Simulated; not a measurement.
C3H8Mg: results and run times by method

C3H8Mg has 12 atoms, and is taken here as neutral and with spin multiplicity 1. A run at the CCSD(T)/def2-TZVPP level (237 basis functions) needed 1.9 min, on 4 threads of an Arm Neoverse V1.

Neighbour distances: Mg–C 2.10 Å, C–C 1.33 Å, Mg–H 1.72 Å, C–H 1.08 to 1.10 Å. No bond of normal length joins CH4Mg and C2H4, which come within 2.73 Å. The geometry need not be a minimum. Single points, run with an electronic-structure code. Each one ran with 4 threads of an Arm Neoverse V1.

Method     Basis                       Energy (hartree)  Correlation energy (hartree)  HOMO–LUMO gap (eV)  Wall time  Notes
LDA        def2-TZVPP (237 functions)  −317.08610        –                             –                   1.0 s
PBE-D4     def2-TZVPP (237 functions)  −318.90285        –                             –                   1.5 s
B97M-V     def2-TZVPP (237 functions)  −319.16516        –                             –                   7.5 s
r²SCAN-D4  def2-TZVPP (237 functions)  −319.09405        –                             –                   3.1 s
HF         STO-3G (32 functions)       −313.89146        –                             –                   0.10 s
B3LYP-D4   def2-TZVPP (237 functions)  −319.24713        –                             –                   2.0 s
PBE0-D4    def2-TZVPP (237 functions)  −318.94222        –                             5.47                2.0 s
ωB97M-V    def2-TZVPP (237 functions)  −319.10752        –                             –                   6.5 s
B2PLYP     def2-TZVPP (237 functions)  −319.01439        –                             –                   3.9 s      4 frozen orbitals
MP2        def2-QZVPP (474 functions)  −318.68403        −0.81187                      –                   16 s       4 frozen orbitals
RPA@PBE    def2-TZVPP (237 functions)  −319.06903        −1.24951                      –                   6.5 s      4 frozen orbitals
CCSD(T)    def2-TZVPP (237 functions)  −318.67283        −0.81525                      –                   1.9 min    4 frozen orbitals

With matching settings and hardware, B2PLYP/def2-TZVPP took about 2.6 times as long as PBE-D4/def2-TZVPP, RPA@PBE/def2-TZVPP about 4.3 times and CCSD(T)/def2-TZVPP about 74 times. No ratio to PBE-D4/def2-TZVPP is drawn for MP2/def2-QZVPP, since the runs differ in settings.

The CCSD(T)/def2-TZVPP run was launched with:
    dft run in.yaml --threads 4 --pin off --events-out ev --progress --plain --max-ram 9574MiB

Each time is the wall time of a single run on a shared host, where other jobs can slow it. The program was a development build of December 2026, and later builds may differ in speed. Unless noted, its times include a search for a lower state from other starts. The results hold for the settings shown, and need not be converged.
